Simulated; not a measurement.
# CH6NOSb: results and run times by method

CH6NOSb (SMILES OC[NH][SbH2]) has 10 atoms, and is taken here as neutral and with spin multiplicity 1. A run at the r²SCAN-D4/def2-SVP level (98 basis functions) needed 0.97 s, on 2 threads of an Intel Xeon 6975P-C (Granite Rapids).

Neighbour distances include: Sb–N 2.04 Å, C–O 1.40 Å, C–N 1.44 Å, Sb–H 1.69 to 1.70 Å. Single points, run with an electronic-structure code. Each one ran with 2 threads of an Intel Xeon 6975P-C (Granite Rapids).

| Method | Basis | Energy (hartree) | HOMO–LUMO gap (eV) | Wall time | Notes |
| --- | --- | --- | --- | --- | --- |
| r²SCAN-D4 | def2-SVP (98 functions) | −411.75898 | 4.09 | 0.97 s | no search from other starts; core potential |
| HF | STO-3G (48 functions) | −6419.80490 | – | 0.26 s |  |

No ratio is drawn from the two times, since the runs differ in settings.

The r²SCAN-D4/def2-SVP run was launched with `dft run input.yaml --threads 2 --pin off --max-ram 4350MiB --events-out events.jsonl --progress --plain --runs-dir runs`.

Each time is the wall time of a single run on a shared host, where other jobs can slow it. The times of the program are those of a development build of December 2026. Unless noted, its times include a search for a lower state from other starts. The results hold for the settings shown, and need not be converged.
